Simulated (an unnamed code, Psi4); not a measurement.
What PBE and CCSDT(Q) cost for GaH3O

GaH3O has 5 atoms, and is taken here as neutral and with spin multiplicity 3, which need not be its ground state. A run at the CCSDT(Q)/cc-pVDZ level (56 basis functions) took 13 s in the unnamed code, on one NVIDIA H100 GPU and 2 threads of an AMD EPYC 7R13 (Zen 3).

Neighbour distances: Ga–O 1.79 Å, Ga–H 1.56 to 1.57 Å, O–H 0.96 Å. Single points, run with the unnamed code. Settings: cc-pVDZ (56 functions); unrestricted.

Method    Energy (hartree)  Correlation energy (hartree)  Wall time  Hardware                                            Notes
PBE       −2001.29042       –                             9.5 s      1 thread, AMD EPYC 7R13 (Zen 3)
r²SCAN    −2001.61582       –                             23 s       1 thread, AMD EPYC 7R13 (Zen 3)
HF        −1999.65235       –                             4.8 s      1 thread, AMD EPYC 7R13 (Zen 3)
B3LYP     −2001.71082       –                             9.0 s      1 thread, AMD EPYC 7R13 (Zen 3)
PBE0      −2001.32098       –                             3.7 s      1 thread, AMD EPYC 7R13 (Zen 3)
ωB97M-V   −2001.50891       –                             13 s       1 thread, AMD EPYC 7R13 (Zen 3)
B2PLYP    −2001.14310       –                             10 s       1 thread, AMD EPYC 7R13 (Zen 3)                     15 frozen orbitals
RPA@PBE   −2000.05040       −0.47450                      12 s       1 thread, AMD EPYC 7R13 (Zen 3)                     15 frozen orbitals
CCSD(T)   −1999.91036       −0.29177                      26 s       1 thread, AMD EPYC 7R13 (Zen 3)                     15 frozen orbitals
CCSDT(Q)  −1999.91267       −0.29407                      13 s       1 × NVIDIA H100 + 2 threads, AMD EPYC 7R13 (Zen 3)  15 frozen orbitals

No ratio to PBE is drawn for the higher levels, because of different hardware or searches for a lower state. Some correlated runs don't start from the lowest Hartree–Fock determinant. CCSDT(Q) lies 2.31 millihartree below CCSD(T). The T1 diagnostic reaches 0.052, so coupled cluster is less dependable here than usual.

Another geometry was used too. Neighbour distances: Ga–O 1.68 Å, Ga–H 1.54 Å, O–H 0.95 Å. Single points, run with Psi4 1.11. Settings: aug-cc-pVDZ (86 functions); unrestricted.

Method      Energy (hartree)  Correlation energy (hartree)  Dipole (D)  Hardware                                               Notes
HF          −1999.62646       –                             2.06        1 thread, Intel Xeon Platinum 8488C (Sapphire Rapids)  also forces
ωB97X-V     −2001.44912       –                             1.86        1 thread, AMD EPYC 7R43 (Zen 3)
DSD-PBEP86  −2000.65186       –                             –           1 thread, AMD EPYC 7R43 (Zen 3)                        10 frozen orbitals; density fitting for correlation
MP2         −1999.93622       −0.30977                      –           1 thread, Intel Xeon Platinum 8488C (Sapphire Rapids)  10 frozen orbitals
MP3         −1999.94819       −0.32174                      –           1 thread, AMD EPYC 7R43 (Zen 3)                        10 frozen orbitals

No ratio to HF is drawn for the higher levels, since the runs differ in hardware or settings.

The CCSDT(Q)/cc-pVDZ run was launched with:
    dft run in.yaml --threads 2 --pin off --events-out ev --progress --plain --max-ram 24576MiB --backend cuda --devices 0, --max-vram 18GiB

Each time is the wall time of a single run on a host shared with other jobs, which makes it rough. Other jobs may have used the GPU too. The unnamed code was a development build of December 2026, and later builds may differ in speed. Unless noted, its times include a search for a lower state from other starts. The results hold for the settings shown, and need not be converged.
